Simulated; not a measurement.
# Timings for C4H6GeOSe: r²SCAN, CCSD(T) and more

C4H6GeOSe (SMILES [SeH][GeH2][c]1ccco1) has 13 atoms, and is taken here as neutral and with spin multiplicity 1. A run at the CCSD(T)/def2-SVP level (164 basis functions) needed 63 s, on 4 threads of an Arm Neoverse V2.

Neighbour distances include: Ge–Se 2.39 Å, Ge–C 1.94 Å, C–O 1.35 to 1.37 Å, C–C 1.37 to 1.43 Å. Single points, computed with an electronic-structure code. Each one ran with 4 threads of an Arm Neoverse V2.

| Method | Basis | Energy (hartree) | Correlation energy (hartree) | Wall time | Notes |
| --- | --- | --- | --- | --- | --- |
| MP2 | def2-TZVPP (335 functions) | −4706.51258 | −1.39346 | 11 s | 23 frozen orbitals |
| CCSD(T) | def2-SVP (164 functions) | −4705.54142 | −1.24509 | 63 s | 23 frozen orbitals |

No ratio is drawn from the two times, since the runs differ in settings.

Another geometry was used too. Neighbour distances include: Ge–Se 2.33 Å, Ge–C 1.94 Å, C–O 1.34 to 1.35 Å, C–C 1.36 to 1.41 Å. Single point, run with an electronic-structure code. Settings: def2-SVP (164 functions); no search from other starts. r²SCAN-D4 took 2.2 s on 4 threads of an Arm Neoverse V2. Result: energy −4708.94917 hartree.

The CCSD(T)/def2-SVP run was launched with `dft run input.yaml --threads 4 --pin off --max-ram 7830MiB --events-out events.jsonl --progress --plain --runs-dir runs`.

Each time is the wall time of a single run on a shared host, where other jobs can slow it. The times of the program are those of a development build of December 2026. Unless noted, its times include a search for a lower state from other starts. The results hold for the settings shown, and need not be converged.
